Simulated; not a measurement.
# Timings for C4H16O8SiZr: PBE, CCSD(T) and more

C4H16O8SiZr has 30 atoms, and is taken here as neutral and with spin multiplicity 1. A run at the CCSD(T)/def2-SVP level (280 basis functions) needed 14 s, on one NVIDIA H100 GPU and 4 threads of an AMD EPYC 7R13 (Zen 3). Every run below took under a minute.

Neighbour distances include: Zr–Si 3.28 Å, Zr–O 1.92 to 2.23 Å, Si–O 1.67 to 1.88 Å, C–O 1.39 to 1.42 Å. Single points, computed with an electronic-structure code. Settings: core potential. Each one ran with one NVIDIA H100 GPU and 4 threads of an AMD EPYC 7R13 (Zen 3).

| Method | Basis | Energy (hartree) | Dipole (D) | Wall time | Notes |
| --- | --- | --- | --- | --- | --- |
| LDA | def2-TZVPP | −1094.14395 | 2.79 | 3.3 s | also forces |
| PBE-D4 | def2-TZVPP | −1100.21429 | 2.82 | 3.3 s | also forces |
| B97M-V | def2-TZVPP | −1100.94780 | 2.84 | 5.6 s | also forces |
| r²SCAN-D4 | def2-TZVPP | −1100.81196 | 2.80 | 4.2 s | also forces |
| B3LYP-D4 | def2-TZVPP | −1101.28296 | 2.74 | 3.8 s | also forces |
| PBE0-D4 | def2-TZVPP | −1100.23460 | 2.75 | 4.0 s | also forces |
| ωB97M-V | def2-TZVPP | −1100.83295 | 2.71 | 6.5 s | also forces |
| PBE-QIDH | def2-TZVPP | −1099.98156 | – | 5.2 s |  |
| MP2 | def2-TZVPP | −1099.05351 | – | 3.0 s |  |
| CCSD(T) | def2-SVP (280 functions) | −1097.48159 | – | 14 s |  |

No ratio to PBE-D4/def2-TZVPP is drawn for the higher levels, because of different settings or a GPU on a shared host.

Each time is the wall time of a single run on a shared host, where other jobs can slow it. Other jobs may have used the GPU too. The times of the program are those of a development build of December 2026. Unless noted, its times include a search for a lower state from other starts. The results hold for the settings shown, and need not be converged.
